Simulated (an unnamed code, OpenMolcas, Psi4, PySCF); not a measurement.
# What PBE and CCSD(T) cost for C2F3

C2F3 has 5 atoms, and is taken here with a charge of −1 and with spin multiplicity 1. A run at the CCSD(T)/aug-cc-pVDZ level (115 basis functions) finished in 2.6 min in the unnamed code, on 1 thread of an Arm Neoverse N1.

Neighbour distances: C–F 1.30 to 1.32 Å, C–C 1.31 Å. Single points, computed with the unnamed code. Settings: aug-cc-pVDZ (115 functions). Each one ran with 1 thread of an Arm Neoverse N1.

| Method | Energy (hartree) | Correlation energy (hartree) | HOMO–LUMO gap (eV) | Wall time | Notes |
| --- | --- | --- | --- | --- | --- |
| PBE | −375.32912 | – | 1.88 | 14 s |  |
| SVWN5 | −373.12563 | – | 2.10 | 11 s |  |
| r²SCAN | −375.52662 | – | 2.64 | 27 s |  |
| HF | −373.97670 | – | 7.83 | 8.1 s |  |
| B3LYP | −375.69708 | – | 3.21 | 17 s |  |
| HSE06 | −375.30909 | – | 2.91 | 20 s |  |
| PBE0 | −375.32434 | – | 3.58 | 17 s |  |
| B2PLYP | −375.41868 | – | – | 27 s | 5 frozen orbitals |
| MP2 | −374.84744 | −0.87073 | – | 10 s | 5 frozen orbitals |
| RPA@PBE | −375.20951 | −1.28729 | – | 36 s | 5 frozen orbitals |
| CCSD(T) | −374.89050 | −0.91380 | – | 2.6 min | 5 frozen orbitals |

With matching settings and hardware, PBE0 took about 1.2 times as long as PBE, B2PLYP about 1.9 times and MP2 about 0.72 times. A ratio under one can come from fewer iterations or a quieter host. No ratio to PBE is drawn for RPA@PBE or CCSD(T), because of different settings or searches for a lower state. The highest filled level lies above zero in at least one run, where the extra charge is then held only by the finite basis. MP2 gives 95 % of the correlation energy of CCSD(T).

The geometry is the same as above. Single points, computed with Psi4 1.11. Settings: aug-cc-pVDZ (115 functions).

| Method | Energy (hartree) | Correlation energy (hartree) | HOMO–LUMO gap (eV) | Hardware | Notes |
| --- | --- | --- | --- | --- | --- |
| SVWN5 | −373.12563 | – | 2.10 | 1 thread, Intel Xeon 6975P-C (Granite Rapids) |  |
| r²SCAN | −375.52662 | – | 2.64 | 1 thread, Intel Xeon 6975P-C (Granite Rapids) | also forces |
| HF | −373.97670 | – | 7.83 | 1 thread, Intel Xeon 6975P-C (Granite Rapids) |  |
| B3LYP | −375.69708 | – | 3.21 | 1 thread, Intel Xeon 6975P-C (Granite Rapids) |  |
| B2PLYP | −375.41872 | – | – | 1 thread, Intel Xeon Platinum 8259CL (Cascade Lake) | 5 frozen orbitals; density fitting for correlation |
| MP2 | −374.84744 | −0.87073 | – | 1 thread, Intel Xeon 6975P-C (Granite Rapids) | 5 frozen orbitals |
| MP3 | −374.85196 | −0.87525 | – | 1 thread, Intel Xeon 6975P-C (Granite Rapids) | 5 frozen orbitals |
| CCSD | −374.86251 | −0.88581 | – | 1 thread, Intel Xeon Platinum 8259CL (Cascade Lake) | 5 frozen orbitals |

The highest filled level lies above zero in at least one run, where the extra charge is then held only by the finite basis. MP2 gives 98 % of the correlation energy of CCSD.

The geometry is the same as above. Single points, computed with PySCF 2.14.0. Settings: aug-cc-pVDZ (115 functions).

| Method | Energy (hartree) | Correlation energy (hartree) | HOMO–LUMO gap (eV) | Hardware | Notes |
| --- | --- | --- | --- | --- | --- |
| PBE | −375.32912 | – | 1.88 | 1 thread, AMD EPYC 7R43 (Zen 3) |  |
| TPSS | −375.73021 | – | 2.03 | 1 thread, AMD EPYC 7R43 (Zen 3) |  |
| PBE0 | −375.32434 | – | 3.58 | 1 thread, Intel Xeon at 2.5 GHz (Skylake/Cascade Lake) |  |
| B2PLYP | −375.41868 | – | – | 1 thread, Intel Xeon at 2.5 GHz (Skylake/Cascade Lake) | 5 frozen orbitals |
| CCSD(T) | −374.89050 | −0.91380 | – | 1 thread, AMD EPYC 7R43 (Zen 3) | 5 frozen orbitals |

The highest filled level lies above zero in at least one run, where the extra charge is then held only by the finite basis.

The geometry is the same as above. Single points, run with OpenMolcas 26.06. Settings: aug-cc-pVDZ (115 functions). Hardware for each run: 1 thread of an Intel Xeon Platinum 8259CL (Cascade Lake).

| Method | Energy (hartree) | Correlation energy (hartree) | HOMO–LUMO gap (eV) | Notes |
| --- | --- | --- | --- | --- |
| PBE | −375.32912 | – | 1.88 |  |
| r²SCAN | −375.52661 | – | 2.64 |  |
| HF | −373.97670 | – | 7.83 |  |
| B3LYP | −375.69708 | – | 3.21 |  |
| MP2 | −374.84744 | −0.87073 | – | 5 frozen orbitals |

The highest filled level lies above zero in at least one run, where the extra charge is then held only by the finite basis.

The CCSD(T) (unnamed code) run was launched with `dft run input.yaml --threads 1 --pin off --max-ram 3480MiB --events-out events.jsonl --progress --plain --runs-dir runs`.

Each time is the wall time of a single run on a host shared with other jobs, which makes it rough. The unnamed code was a development build of December 2026, and later builds may differ in speed. Unless noted, its times include a search for a lower state from other starts. The results hold for the settings shown, and need not be converged.
